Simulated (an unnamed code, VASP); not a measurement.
# The cost of calculations on K2SnS3

The system is a crystal of composition K2SnS3. A relaxation of cell and atoms at the r²SCAN+rVV10 level (6 atoms, 8×8×8 k mesh) needed 1.9 min in the unnamed code, on 2 threads of an AMD EPYC 7R13 (Zen 3).

Starting cell: 6 atoms, space group Immm, edges of 8.605 Å, angles of 151.2°, 145.3° and 45.7°, 29.06 Å³ per atom. Relaxation of cell and atoms, run with the unnamed code. Further output: fields on a grid. Settings: plane waves to 500 eV with PAW; an 8×8×8 k mesh; no spin polarisation. r²SCAN+rVV10 took 1.9 min on 2 threads of an AMD EPYC 7R13 (Zen 3). Result: relaxed volume 28.91 Å³/atom, gap 0.42 eV.

The cell is the same as at the start above. Single point with forces and stress, computed with VASP 6.6.1. Settings: plane waves to 500 eV with PAW (K_sv, S, Sn_d); a 6×6×6 k mesh; no spin polarisation; PBEsol with 1 MPI rank on an Intel Xeon. Result: gap 0.18 eV, pressure 0.0 GPa, largest force 0.033 eV/Å.

The r²SCAN+rVV10 run was launched with `dft run input.yaml --threads 2 --pin off --max-ram 20275MiB --backend cpu --events-out ev --progress --plain --runs-dir out`.

Times are wall-clock times, each measured once on a host shared with other jobs, which makes it rough. The unnamed code was a development build of December 2026, and later builds may differ in speed. Gaps are read on the k mesh, which can miss the band edges. Results belong to these settings; their convergence is not shown here.
